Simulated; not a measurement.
# The cost of calculations on C2H4Al2

C2H4Al2 has 8 atoms, and is taken here as neutral and with spin multiplicity 3, which need not be its ground state. A run at the r²SCAN-D4/def2-SVP level (84 basis functions) finished in 6.0 s, on 2 threads of an Intel Xeon at 2.5 GHz (Skylake/Cascade Lake). Every run below took under ten seconds.

Neighbour distances include: Al–Al 2.78 Å, Al–C 1.96 to 2.13 Å, C–C 1.33 Å, Al–H 1.55 to 1.61 Å. Single points, computed with an electronic-structure code. Settings: unrestricted. Hardware for each run: 2 threads of an Intel Xeon at 2.5 GHz (Skylake/Cascade Lake).
- r²SCAN-D4 (def2-SVP, 84 functions; no search from other starts): 6.0 s; energy −562.98316 hartree
- HF (STO-3G, 32 functions): 2.0 s; energy −554.89515 hartree

No cost ratio is given, since the runs differ in settings. ⟨S²⟩ of the unrestricted determinant reaches 2.22, against 2.00 for a pure spin state.

The r²SCAN-D4/def2-SVP run was launched with `dft run input.yaml --threads 2 --pin off --max-ram 4350MiB --events-out events.jsonl --progress --plain --runs-dir runs`.

Times are wall-clock times, each measured once on a shared host, where other jobs can slow it. The program was a development build of December 2026, and later builds may differ in speed. Unless noted, its times include a search for a lower state from other starts. The results hold for the settings shown, and need not be converged.
